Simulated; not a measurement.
# C2H3Si at 6 levels of theory: results, times and hardware

C2H3Si (SMILES [C-]#[Si]C) has 6 atoms, and is taken here with a charge of −1 and with spin multiplicity 1. A run at the CCSD(T)/def2-TZVPPD level (173 basis functions) took 25 s, on 2 threads of an Arm Neoverse V2.

Neighbour distances: Si–C 1.72 to 1.94 Å, C–H 1.09 Å. Single points, computed with an electronic-structure code. Settings: def2-TZVPPD (173 functions). Hardware for each run: 2 threads of an Arm Neoverse V2.
- PBE-D4: 1.6 s; energy −367.14703 hartree
- r²SCAN-D4: 3.6 s; energy −367.31528 hartree
- B3LYP-D4: 2.2 s; energy −367.42630 hartree
- PBE0-D4: 1.9 s; energy −367.16938 hartree, HOMO–LUMO gap 2.93 eV
- ωB97M-V: 7.5 s; energy −367.33045 hartree
- CCSD(T) (7 frozen orbitals): 25 s; energy −366.77885 hartree, correlation energy −0.51347 hartree

On like hardware and at like settings, r²SCAN-D4 took about 2.3 times as long as PBE-D4, ωB97M-V about 4.8 times and CCSD(T) about 16 times. The T1 diagnostic reaches 0.059, so coupled cluster is less dependable here than usual.

The CCSD(T) run was launched with `dft run in.yaml --threads 2 --pin off --events-out ev --progress --plain --max-ram 4352MiB`.

Times are wall-clock times, each measured once on a shared host, where other jobs can slow it. The times of the program are those of a development build of December 2026. Unless noted, its times include a search for a lower state from other starts. The results hold for the settings shown, and need not be converged.
